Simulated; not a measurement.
# Timings for C5H5FOSi: r²SCAN, CCSD(T) and more

C5H5FOSi (SMILES O=CC1=CC=C[SiH]1F) has 13 atoms, and is taken here as neutral and with spin multiplicity 1. A run at the CCSD(T)/def2-SVP level (141 basis functions) finished in 47 s, on 2 threads of an Intel Xeon Platinum 8259CL (Cascade Lake). Every run below took under a minute.

Neighbour distances include: Si–F 1.63 Å, Si–C 1.88 Å, C–O 1.21 Å, C–C 1.35 to 1.48 Å. Single points, run with an electronic-structure code. Each one ran with 2 threads of an Intel Xeon Platinum 8259CL (Cascade Lake).
- MP2 (def2-TZVPP, 329 functions; 12 frozen orbitals): 22 s; energy −657.03805 hartree, correlation energy −1.36371 hartree
- CCSD(T) (def2-SVP, 141 functions; 12 frozen orbitals): 47 s; energy −656.31670 hartree, correlation energy −1.18207 hartree

No ratio is drawn from the two times, since the runs differ in settings.

Another geometry was used too. Neighbour distances include: Si–F 1.61 Å, Si–C 1.90 Å, C–O 1.21 Å, C–C 1.34 to 1.45 Å. Single point, computed with an electronic-structure code. Settings: def2-SVP (141 functions); no search from other starts. r²SCAN-D4 took 3.9 s on 2 threads of an Intel Xeon Platinum 8259CL (Cascade Lake). Result: energy −657.52676 hartree, HOMO–LUMO gap 2.40 eV.

The CCSD(T)/def2-SVP run was launched with `dft run input.yaml --threads 2 --pin off --max-ram 5220MiB --events-out events.jsonl --progress --plain --runs-dir runs`.

Times are wall-clock times, each measured once on a shared host, where other jobs can slow it. The program was a development build of December 2026, and later builds may differ in speed. Unless noted, its times include a search for a lower state from other starts. The results hold for the settings shown, and need not be converged.
